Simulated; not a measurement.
What PBE and CCSD(T) cost for Si2

Si2 has 2 atoms, and is taken here with a charge of +1 and with spin multiplicity 4, which need not be its ground state. A run at the CCSD(T)/def2-QZVPP level (140 basis functions) took 6.5 s, on 4 threads of an Arm Neoverse V2. Every run below took under five minutes.

Neighbour distances: Si–Si 2.25 Å. Single points, run with an electronic-structure code.

Method         Basis                       Energy (hartree)  Correlation energy (hartree)  Wall time  Hardware                                            Notes
BLYP           cc-pVDZ (36 functions)      −578.58110        –                             0.48 s     1 thread, AMD EPYC 7R13 (Zen 3)                     unrestricted
PBE            cc-pVDZ (36 functions)      −578.27738        –                             0.55 s     1 thread, AMD EPYC 7R13 (Zen 3)                     unrestricted
r²SCAN         cc-pVDZ (36 functions)      −578.50748        –                             1.3 s      1 thread, AMD EPYC 7R13 (Zen 3)                     unrestricted
HF             cc-pVDZ (36 functions)      −577.49723        –                             0.33 s     1 thread, AMD EPYC 7R13 (Zen 3)                     unrestricted
B3LYP          cc-pVDZ (36 functions)      −578.60222        –                             0.73 s     1 thread, AMD EPYC 7R13 (Zen 3)                     unrestricted
PBE0           cc-pVDZ (36 functions)      −578.32326        –                             0.73 s     1 thread, AMD EPYC 7R13 (Zen 3)                     unrestricted
ωB97M-V        cc-pVDZ (36 functions)      −578.53388        –                             2.6 s      1 thread, AMD EPYC 7R13 (Zen 3)                     unrestricted
B2PLYP         cc-pVDZ (36 functions)      −578.32178        –                             0.94 s     1 thread, AMD EPYC 7R13 (Zen 3)                     10 frozen orbitals; unrestricted
MP2            6-31G (26 functions)        −577.49621        −0.07385                      0.15 s     1 thread, Arm Neoverse V1                           10 frozen orbitals; restricted open-shell; no search from other starts
RPA@PBE        cc-pVDZ (36 functions)      −577.72565        −0.24163                      0.60 s     1 thread, AMD EPYC 7R13 (Zen 3)                     10 frozen orbitals; unrestricted
MRCISD+Q(5,6)  6-31G (26 functions)        −577.51929        –                             1.0 s      1 thread, Arm Neoverse V1                           frozen core; restricted open-shell
CCSD(T)        cc-pVDZ (36 functions)      −577.64994        −0.15272                      1.1 s      1 thread, AMD EPYC 7R13 (Zen 3)                     10 frozen orbitals; unrestricted
CCSD(T)        def2-QZVPP (140 functions)  −577.70536        −0.18274                      6.5 s      4 threads, Arm Neoverse V2                          10 frozen orbitals; unrestricted
CCSDT          def2-SVP (36 functions)     −577.45678        −0.15518                      7.5 s      1 thread, Arm Neoverse V1                           10 frozen orbitals; unrestricted; no search from other starts; density fitting; also forces
CCSDT(Q)       cc-pVDZ (36 functions)      −577.65243        −0.15520                      3.5 s      1 thread, AMD EPYC 7R13 (Zen 3)                     10 frozen orbitals; unrestricted
CCSDTQ         cc-pVDZ (36 functions)      −577.65249        −0.15527                      24 s       1 × NVIDIA H100 + 2 threads, AMD EPYC 7R13 (Zen 3)  10 frozen orbitals; unrestricted
full CI        cc-pVDZ (36 functions)      −577.65253        –                             95 s       1 × NVIDIA H100 + 2 threads, AMD EPYC 7R13 (Zen 3)  10 frozen orbitals; restricted open-shell

No ratio to PBE/cc-pVDZ is drawn for the higher levels, because of different hardware or settings or searches for a lower state. CCSDTQ/cc-pVDZ lies 2.55 millihartree below CCSD(T)/cc-pVDZ.

The CCSD(T)/def2-QZVPP run was launched with:
    dft run in.yaml --threads 4 --pin off --events-out ev --progress --plain --max-ram 9574MiB

Each time is the wall time of a single run on a host shared with other jobs, which makes it rough. Other jobs may have used the GPU too. The program was a development build of December 2026, and later builds may differ in speed. Unless noted, its times include a search for a lower state from other starts. The results hold for the settings shown, and need not be converged.
